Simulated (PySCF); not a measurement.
# Timings for C2H4CuO: BLYP, B3LYP and more

C2H4CuO has 8 atoms, and is taken here with a charge of +1 and with spin multiplicity 1. A run at the B3LYP-D3(BJ)/def2-TZVP level (162 basis functions) needed 10 s in PySCF, on 1 thread of an Arm Neoverse N1. Every run below took under a minute.

Neighbour distances: Cu–O 1.90 Å, C–O 1.23 Å, C–C 1.47 Å, C–H 1.10 to 1.11 Å. Single points, computed with PySCF 2.14.0 (with in-house routines). Settings: def2-TZVP (162 functions); density fitting. Each run used 1 thread of an Arm Neoverse N1.

| Method | Energy (hartree) | HOMO–LUMO gap (eV) | Wall time |
| --- | --- | --- | --- |
| BLYP-D3(BJ) | −1794.23013 | 2.31 | 22 s |
| OPBE | −1794.54616 | 2.72 | 22 s |
| r²SCAN-D3(BJ) | −1794.06572 | 2.91 | 35 s |
| HF | −1791.72098 | 12.97 | 3.0 s |
| B3LYP-D3(BJ) | −1794.23232 | 4.63 | 10 s |
| PBE0-D3(BJ) | −1793.75290 | 5.34 | 11 s |

With matching settings and hardware, PBE0-D3(BJ) took about 0.47 times as long as BLYP-D3(BJ). A ratio under one can come from fewer iterations or a quieter host. No ratio to BLYP-D3(BJ) is drawn for r²SCAN-D3(BJ), since the runs differ in settings.

Each time is the wall time of a single run on a shared host, where other jobs can slow it. Results belong to these settings; their convergence is not shown here.
